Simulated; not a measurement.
# C8H16Br4O2V: results and run times by method

C8H16Br4O2V has 31 atoms, and is taken here as neutral and with spin multiplicity 2. A run at the MP2/def2-TZVP level (643 basis functions) took 16 s, on one NVIDIA H100 GPU and 4 threads of an AMD EPYC 7R13 (Zen 3), building on an earlier run. Every run below took under a minute.

Neighbour distances include: V–Br 2.38 to 2.44 Å, V–O 2.16 to 2.17 Å, C–O 1.46 Å, C–C 1.52 to 1.53 Å. Single points, run with an electronic-structure code. Settings: unrestricted; no search from other starts. Each run used one NVIDIA H100 GPU and 4 threads of an AMD EPYC 7R13 (Zen 3).
- PBE-D4 (def2-TZVP, 643 functions; density fitting; started from an earlier run; also forces): 9.0 s; energy −11703.63667 hartree, dipole 8.69 D
- r²SCAN-D4 (def2-TZVP, 643 functions; density fitting; started from an earlier run): 11 s; energy −11705.62209 hartree
- HF (STO-3G, 156 functions): 2.5 s; energy −11568.46052 hartree
- PBE0-D4 (def2-TZVP, 643 functions; density fitting; started from an earlier run): 13 s; energy −11704.02169 hartree
- ωB97M-V (def2-TZVP, 643 functions; density fitting; started from an earlier run): 33 s; energy −11705.07868 hartree
- MP2 (def2-TZVP, 643 functions; 51 frozen orbitals; started from an earlier run): 16 s; energy −11698.19197 hartree, correlation energy −3.37298 hartree

No ratio to PBE-D4/def2-TZVP is drawn for the higher levels, since the runs differ in settings. ⟨S²⟩ of the unrestricted determinant reaches 0.99, against 0.75 for a pure spin state.

The MP2/def2-TZVP run was launched with `dft run in.yaml --threads 4 --pin off --events-out ev --progress --plain --max-ram 46080MiB --backend cuda --devices 0, --max-vram 37GiB`.

Times are wall-clock times, each measured once on a shared host, where other jobs can slow it. Other jobs may have used the GPU too. The times of the program are those of a development build of December 2026. Results belong to these settings; their convergence is not shown here.
